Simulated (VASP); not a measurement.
# How long does r²SCAN take for NaCI?

The system is a periodic cell of composition NaCI. A run at the r²SCAN level (3 atoms, 2×2×2 shifted k mesh) took 53 s in VASP, with 1 MPI rank on an Intel Xeon Platinum 8375C (Ice Lake). Every run below took under a minute.

Cell: 3 atoms, space group P1, edges of 4.909, 4.787 and 5.011 Å, angles of 58.6°, 58° and 60°, 26.99 Å³ per atom. Single points with forces, stress and fields on a grid, run with VASP 6.6.1. Settings: a 2×2×2 shifted k mesh; no spin polarisation.

| Method | Basis | Gap (eV) | Pressure (GPa) | Largest force (eV/Å) | Wall time | Hardware |
| --- | --- | --- | --- | --- | --- | --- |
| PBE | PAW (C, I, Na_pv), 600 eV | none | 2.3 | 2.676 | 21 s | 1 MPI rank, Intel Xeon Platinum 8259CL (Cascade Lake) |
| r²SCAN | PAW (C, I, Na_pv), 660 eV | none | 1.7 | 2.766 | 53 s | 1 MPI rank, Intel Xeon Platinum 8375C (Ice Lake) |

No ratio is drawn from the two times, since the runs differ in hardware and settings. The forces show that the atoms are well away from equilibrium. The time of r²SCAN includes a first step with PBE, which took 14 s.

Each step of the r²SCAN run was launched with `mpirun -np 1 vasp_std > vasp.out`.

Each time is the wall time of a single run on a shared host, where other jobs can slow it. The 2×2×2 mesh is coarse, and a denser one would cost more. The results hold for the settings shown, and need not be converged.
